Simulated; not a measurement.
The cost of calculations on CH2F2GaO

CH2F2GaO (SMILES FC[O][Ga+][F]) has 7 atoms, and is taken here with a charge of +1 and with spin multiplicity 1. A run at the r²SCAN-D4/def2-SVP level (98 basis functions) needed 1.4 s, on 1 thread of an Intel Xeon 6975P-C (Granite Rapids).

Neighbour distances include: Ga–F 1.75 Å, Ga–O 1.86 Å, C–F 1.38 Å, C–O 1.34 Å. Single points, run with an electronic-structure code. Hardware for each run: 1 thread of an Intel Xeon 6975P-C (Granite Rapids).

Method     Basis                    Energy (hartree)  HOMO–LUMO gap (eV)  Wall time  Notes
r²SCAN-D4  def2-SVP (98 functions)  −2238.13734       2.55                1.4 s      no search from other starts
HF         STO-3G (40 functions)    −2209.16338       –                   0.30 s

No ratio is drawn from the two times, since the runs differ in settings.

The r²SCAN-D4/def2-SVP run was launched with:
    dft run input.yaml --threads 1 --pin off --max-ram 2610MiB --events-out events.jsonl --progress --plain --runs-dir runs

Each time is the wall time of a single run on a host shared with other jobs, which makes it rough. The program was a development build of December 2026, and later builds may differ in speed. Unless noted, its times include a search for a lower state from other starts. Results belong to these settings; their convergence is not shown here.
